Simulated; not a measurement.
# Timings for Zr3P3: PBE, PBE0 and more

Zr3P3 has 6 atoms, and is taken here with a charge of −1 and with spin multiplicity 1. A run at the PBE0-D4/def2-TZVPD level (249 basis functions) needed 10 s, on 4 threads of an Arm Neoverse V2. Every run below took under a minute.

Neighbour distances: Zr–Zr 2.71 to 3.54 Å, Zr–P 2.41 to 2.59 Å. Single points, computed with an electronic-structure code. Settings: def2-TZVPD (249 functions); no search from other starts; core potential. Each run used 4 threads of an Arm Neoverse V2.

| Method | Energy (hartree) | HOMO–LUMO gap (eV) | Wall time | Notes |
| --- | --- | --- | --- | --- |
| PBE-D4 | −1165.00443 | 0.27 | 6.0 s | started from an earlier run |
| r²SCAN-D4 | −1165.38587 | 0.45 | 15 s | started from an earlier run |
| PBE0-D4 | −1164.97671 | 1.48 | 10 s |  |

No ratio to PBE-D4 is drawn for r²SCAN-D4 or PBE0-D4, because of different settings or a start from an earlier run. The highest filled level lies above zero in at least one run, where the extra charge is then held only by the finite basis.

The PBE0-D4 run was launched with `dft run in.yaml --threads 4 --pin off --events-out ev --progress --plain --max-ram 4787MiB`.

Times are wall-clock times, each measured once on a host shared with other jobs, which makes it rough. The times of the program are those of a development build of December 2026. Results belong to these settings; their convergence is not shown here.
